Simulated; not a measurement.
How long does MP2 take for C5H7Cl3SiTi?

C5H7Cl3SiTi has 17 atoms, and is taken here as neutral and with spin multiplicity 1. A run at the MP2/def2-SVP level (208 basis functions) finished in 6.0 s, on 4 threads of an Arm Neoverse V2, building on an earlier run.

Neighbour distances include: Ti–Cl 2.22 Å, Ti–C 2.35 to 2.38 Å, Si–C 1.89 Å, C–C 1.42 to 1.44 Å. Single points, computed with an electronic-structure code. Settings: no search from other starts; started from an earlier run. Each run used 4 threads of an Arm Neoverse V2.

Method     Basis                      Energy (hartree)  Correlation energy (hartree)  HOMO–LUMO gap (eV)  Dipole (D)  Wall time  Notes
PBE-D4     def2-TZVP (390 functions)  −2713.50218       –                             2.89                –           10 s
r²SCAN-D4  def2-TZVP (390 functions)  −2714.42090       –                             3.15                –           20 s
HSE06-D4   def2-TZVP (390 functions)  −2713.61178       –                             4.10                –           21 s
PBE0-D4    def2-TZVP (390 functions)  −2713.66192       –                             4.86                4.23        34 s       also forces
B2PLYP     def2-TZVP (390 functions)  −2713.79245       –                             –                   –           33 s       30 frozen orbitals
MP2        def2-SVP (208 functions)   −2710.18020       −1.51853                      –                   –           6.0 s      30 frozen orbitals

No ratio to PBE-D4/def2-TZVP is drawn for the higher levels, because of different settings or a start from an earlier run.

The MP2/def2-SVP run was launched with:
    dft run in.yaml --threads 4 --pin off --events-out ev --progress --plain --max-ram 6963MiB

Times are wall-clock times, each measured once on a shared host, where other jobs can slow it. The times of the program are those of a development build of December 2026. Results belong to these settings; their convergence is not shown here.
